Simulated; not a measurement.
Timings for Pd3In: PBE and r²SCAN

The system is a crystal of composition Pd3In. A run at the r²SCAN level (4 atoms, 4×4×4 k mesh) finished in 3.6 s, on 1 thread of an Intel Xeon at 2.7 GHz.

Cell: 4 atoms, space group Pm-3m, edges of 4.059 Å, angles of 90°, 16.71 Å³ per atom. Single points with forces and stress, run with an electronic-structure code. Settings: no spin polarisation.

Method  Basis        k mesh  Gap (eV)  Pressure (GPa)  Wall time  Hardware                          Notes
PBE     PAW, 420 eV  7×7×7   none      −1.9            2.5 s      2 threads, Intel Xeon at 2.7 GHz  also fields on a grid
r²SCAN  PAW, 500 eV  4×4×4   none      −6.7            3.6 s      1 thread, Intel Xeon at 2.7 GHz

No cost ratio is given, since the runs differ in hardware and settings.

The starting cell is the same as above. Relaxation of cell and atoms, run with an electronic-structure code. Settings: plane waves to 500 eV with PAW; a 10×10×10 k mesh; no spin polarisation. r²SCAN took 86 s on 1 thread of an Intel Xeon at 2.7 GHz. Result: relaxed volume 15.99 Å³/atom, no gap.

The r²SCAN (single point) run was launched with:
    dft run input.yaml --threads 1 --pin off --max-ram 2560MiB --backend cpu --events-out ev --progress --plain --runs-dir out

Times are wall-clock times, each measured once on a shared host, where other jobs can slow it. The times of the program are those of a development build of December 2026. Results belong to these settings; their convergence is not shown here.
